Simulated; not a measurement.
# Timings for NbTe2: PBE and r²SCAN

The system is a crystal of composition NbTe2. A run at the r²SCAN level (6 atoms, 6×6×8 k mesh) needed 1.9 min, on 1 thread of an Intel Xeon Platinum 8375C (Ice Lake). Every run below took under ten minutes.

Starting cell: 6 atoms, space group Pnnm, edges of 6.258, 7.094 and 3.626 Å, angles of 90°, 26.83 Å³ per atom. Relaxation of cell and atoms, run with an electronic-structure code. Settings: plane waves to 420 eV with PAW; a 6×6×8 k mesh; no spin polarisation. PBE took 6.7 min on 1 thread of an Intel Xeon Platinum 8375C (Ice Lake). Result: relaxed volume 26.66 Å³/atom, no gap.

Another cell: 6 atoms, space group Pnnm, edges of 6.281, 7.106 and 3.584 Å, angles of 90°, 26.66 Å³ per atom. Single point with forces and stress, run with an electronic-structure code. Settings: plane waves to 500 eV with PAW; a 6×6×8 k mesh; no spin polarisation. r²SCAN took 1.9 min on 1 thread of an Intel Xeon Platinum 8375C (Ice Lake). Result: no gap, pressure −0.3 GPa, largest force 0.144 eV/Å.

The r²SCAN run was launched with `dft run input.yaml --threads 1 --pin off --max-ram 2560MiB --backend cpu --events-out ev --progress --plain --runs-dir out`.

Times are wall-clock times, each measured once on a host shared with other jobs, which makes it rough. The times of the program are those of a development build of December 2026. Results belong to these settings; their convergence is not shown here.
